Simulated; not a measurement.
# The cost of calculations on C2H4NS

C2H4NS has 8 atoms, and is taken here as neutral and with spin multiplicity 2. A run at the CCSD(T)/def2-TZVPP level (191 basis functions) took 2.5 min, on 4 threads of an Arm Neoverse V1.

Neighbour distances: C–N 1.15 Å, C–C 1.45 Å, S–H 1.35 Å, C–H 1.09 Å. No bond of normal length joins C2H3N and HS, which come within 2.59 Å. The geometry need not be a minimum. Single points, run with an electronic-structure code. Settings: unrestricted. Hardware for each run: 4 threads of an Arm Neoverse V1.

| Method | Basis | Energy (hartree) | Correlation energy (hartree) | Wall time | Notes |
| --- | --- | --- | --- | --- | --- |
| BLYP-D4 | def2-TZVPP (191 functions) | −531.52772 | – | 7.5 s |  |
| PBE-D4 | def2-TZVPP (191 functions) | −531.22230 | – | 7.5 s |  |
| B97M-V | def2-TZVPP (191 functions) | −531.45158 | – | 40 s |  |
| r²SCAN-D4 | def2-TZVPP (191 functions) | −531.45494 | – | 21 s |  |
| HF | STO-3G (28 functions) | −523.98033 | – | 0.45 s |  |
| B3LYP-D4 | def2-TZVPP (191 functions) | −531.59558 | – | 9.5 s |  |
| PBE0-D4 | def2-TZVPP (191 functions) | −531.26286 | – | 9.5 s |  |
| ωB97M-V | def2-TZVPP (191 functions) | −531.48406 | – | 32 s |  |
| PBE-QIDH | def2-TZVPP (191 functions) | −531.15324 | – | 11 s | 8 frozen orbitals |
| MP2 | def2-QZVPP (361 functions) | −530.81089 | −0.71537 | 50 s | 8 frozen orbitals |
| RPA@PBE | def2-TZVPP (191 functions) | −531.14994 | −1.11078 | 14 s | 8 frozen orbitals |
| CCSD(T) | def2-TZVPP (191 functions) | −530.81676 | −0.73815 | 2.5 min | 8 frozen orbitals |

No ratio to PBE-D4/def2-TZVPP is drawn for the higher levels, because of different settings or searches for a lower state.

The CCSD(T)/def2-TZVPP run was launched with `dft run in.yaml --threads 4 --pin off --events-out ev --progress --plain --max-ram 9574MiB`.

Times are wall-clock times, each measured once on a host shared with other jobs, which makes it rough. The program was a development build of December 2026, and later builds may differ in speed. Unless noted, its times include a search for a lower state from other starts. Results belong to these settings; their convergence is not shown here.
